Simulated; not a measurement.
The cost of calculations on CFGeO

CFGeO (SMILES O=[C]=[Ge][F]) has 4 atoms, and is taken here as neutral and with spin multiplicity 2. A run at the CCSD(T)/def2-SVP level (74 basis functions) needed 10 s, on 1 thread of an Intel Xeon 6975P-C (Granite Rapids). Every run below took under a minute.

Neighbour distances: Ge–F 1.76 Å, Ge–C 2.37 Å, C–O 1.17 Å. Single points, run with an electronic-structure code. Settings: unrestricted. Hardware for each run: 1 thread of an Intel Xeon 6975P-C (Granite Rapids).

Method   Basis                       Energy (hartree)  Correlation energy (hartree)  Dipole (D)  Wall time  Notes
PBE0     def2-TZVPD (171 functions)  −2289.75532       –                             2.04        7.5 s      also forces
MP2      def2-TZVPP (141 functions)  −2288.43815       −0.82693                      –           6.0 s      12 frozen orbitals
CCSD(T)  def2-SVP (74 functions)     −2287.78156       −0.70804                      –           10 s       12 frozen orbitals

No ratio to PBE0/def2-TZVPD is drawn for MP2/def2-TZVPP or CCSD(T)/def2-SVP, since the runs differ in settings.

Another geometry was used too. Neighbour distances: Ge–F 1.81 Å, Ge–C 1.97 Å, C–O 1.16 Å. Single point, run with an electronic-structure code. Settings: def2-SVP (74 functions); unrestricted; no search from other starts. r²SCAN-D4 took 1.6 s on 1 thread of an Intel Xeon 6975P-C (Granite Rapids). Result: energy −2289.63234 hartree.

The CCSD(T)/def2-SVP run was launched with:
    dft run input.yaml --threads 1 --pin off --max-ram 2610MiB --events-out events.jsonl --progress --plain --runs-dir runs

Times are wall-clock times, each measured once on a host shared with other jobs, which makes it rough. The times of the program are those of a development build of December 2026. Unless noted, its times include a search for a lower state from other starts. Results belong to these settings; their convergence is not shown here.
